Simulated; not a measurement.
The cost of calculations on CH3AlO2

CH3AlO2 has 7 atoms, and is taken here with a charge of +1 and with spin multiplicity 2. A run at the CCSD(T)/def2-TZVPP level (177 basis functions) took 2.9 min, on 2 threads of an Arm Neoverse V1. Every run below took under five minutes.

Neighbour distances include: Al–O 1.69 Å, Al–C 2.01 Å, C–O 1.21 Å, Al–H 1.58 Å. Single points, computed with an electronic-structure code. Settings: unrestricted. Hardware for each run: 2 threads of an Arm Neoverse V1.

Method     Basis                       Energy (hartree)  Correlation energy (hartree)  Wall time  Notes
PBE-D4     def2-TZVPP (177 functions)  −432.23095        –                             4.9 s
r²SCAN-D4  def2-TZVPP (177 functions)  −432.44628        –                             11 s
B3LYP-D4   def2-TZVPP (177 functions)  −432.59727        –                             4.6 s
PBE0-D4    def2-TZVPP (177 functions)  −432.24180        –                             4.4 s
ωB97M-V    def2-TZVPP (177 functions)  −432.48814        –                             14 s
B2PLYP     def2-TZVPP (177 functions)  −432.32131        –                             9.5 s      8 frozen orbitals
MP2        def2-QZVPP (331 functions)  −431.79025        −0.69693                      26 s       8 frozen orbitals
CCSD(T)    def2-TZVPP (177 functions)  −431.78833        −0.71102                      2.9 min    8 frozen orbitals

No ratio to PBE-D4/def2-TZVPP is drawn for the higher levels, because of different settings or searches for a lower state.

The CCSD(T)/def2-TZVPP run was launched with:
    dft run in.yaml --threads 2 --pin off --events-out ev --progress --plain --max-ram 4352MiB

Each time is the wall time of a single run on a host shared with other jobs, which makes it rough. The times of the program are those of a development build of December 2026. Unless noted, its times include a search for a lower state from other starts. The results hold for the settings shown, and need not be converged.
